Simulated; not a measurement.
# How long does PBE0 take for Ga2H4O2F2?

Ga2H4O2F2 has 10 atoms, and is taken here as neutral and with spin multiplicity 3, which need not be its ground state. A run at the PBE0/def2-SVPD level (200 basis functions) took 2.7 min, on 2 threads of an Arm Neoverse V1.

Neighbour distances include: Ga–Ga 2.93 Å, Ga–F 1.76 Å, Ga–O 1.95 Å, Ga–H 1.54 Å. Single point, computed with an electronic-structure code. Settings: def2-SVPD (200 functions); unrestricted. PBE0 took 2.7 min on 2 threads of an Arm Neoverse V1. Result: energy −4200.59428 hartree.

Another geometry was used too. Neighbour distances include: Ga–Ga 2.92 Å, Ga–F 1.74 Å, Ga–O 1.94 Å, Ga–H 1.49 Å. Single point, computed with an electronic-structure code. Settings: def2-SVP (140 functions); unrestricted; no search from other starts. r²SCAN-D4 took 11 s on 2 threads of an Arm Neoverse V1. Result: energy −4201.26771 hartree.

The PBE0/def2-SVPD run was launched with `dft run input.yaml --threads 2 --pin off --max-ram 6090MiB --events-out events.jsonl --progress --plain --runs-dir runs`.

Each time is the wall time of a single run on a host shared with other jobs, which makes it rough. The times of the program are those of a development build of December 2026. Unless noted, its times include a search for a lower state from other starts. Results belong to these settings; their convergence is not shown here.
